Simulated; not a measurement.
# Timings for C3H10N2O2W: PBE, CCSD(T) and more

C3H10N2O2W has 18 atoms, and is taken here with a charge of +1 and with spin multiplicity 2. A run at the CCSD(T)/def2-TZVPP level (413 basis functions) finished in 5.6 min, on one NVIDIA H100 GPU and 4 threads of an AMD EPYC 7R13 (Zen 3). Every run below took under ten minutes.

Neighbour distances include: W–O 1.72 to 1.91 Å, W–N 1.75 to 1.94 Å, W–C 2.92 Å, C–N 1.42 to 1.45 Å. Single points, computed with an electronic-structure code. Settings: unrestricted; core potential. Hardware for each run: one NVIDIA H100 GPU and 4 threads of an AMD EPYC 7R13 (Zen 3).

| Method | Basis | Energy (hartree) | Correlation energy (hartree) | Wall time | Notes |
| --- | --- | --- | --- | --- | --- |
| PBE-D4 | def2-TZVPP (413 functions) | −447.02583 | – | 18 s |  |
| r²SCAN-D4 | def2-TZVPP (413 functions) | −447.24642 | – | 16 s |  |
| B3LYP-D4 | def2-TZVPP (413 functions) | −447.44842 | – | 17 s |  |
| PBE0-D4 | def2-TZVPP (413 functions) | −446.95718 | – | 13 s |  |
| ωB97M-V | def2-TZVPP (413 functions) | −447.12947 | – | 18 s |  |
| B2PLYP | def2-TZVPP (413 functions) | −446.99217 | – | 24 s | 7 frozen orbitals |
| MP2 | def2-QZVPP (780 functions) | −446.47433 | −2.03597 | 54 s | 7 frozen orbitals |
| CCSD(T) | def2-TZVPP (413 functions) | −446.40808 | −1.98829 | 5.6 min | 7 frozen orbitals |

No ratio to PBE-D4/def2-TZVPP is drawn for the higher levels, because of different settings or searches for a lower state. ⟨S²⟩ of the unrestricted determinant reaches 1.10, against 0.75 for a pure spin state. A busy host probably lengthened the runs of PBE-D4/def2-TZVPP and B3LYP-D4/def2-TZVPP.

The CCSD(T)/def2-TZVPP run was launched with `dft run in.yaml --threads 4 --pin off --events-out ev --progress --plain --max-ram 66560MiB --backend cuda --devices 0, --max-vram 37GiB`.

Times are wall-clock times, each measured once on a shared host, where other jobs can slow it. Other jobs may have used the GPU too. The program was a development build of December 2026, and later builds may differ in speed. Unless noted, its times include a search for a lower state from other starts. Results belong to these settings; their convergence is not shown here.
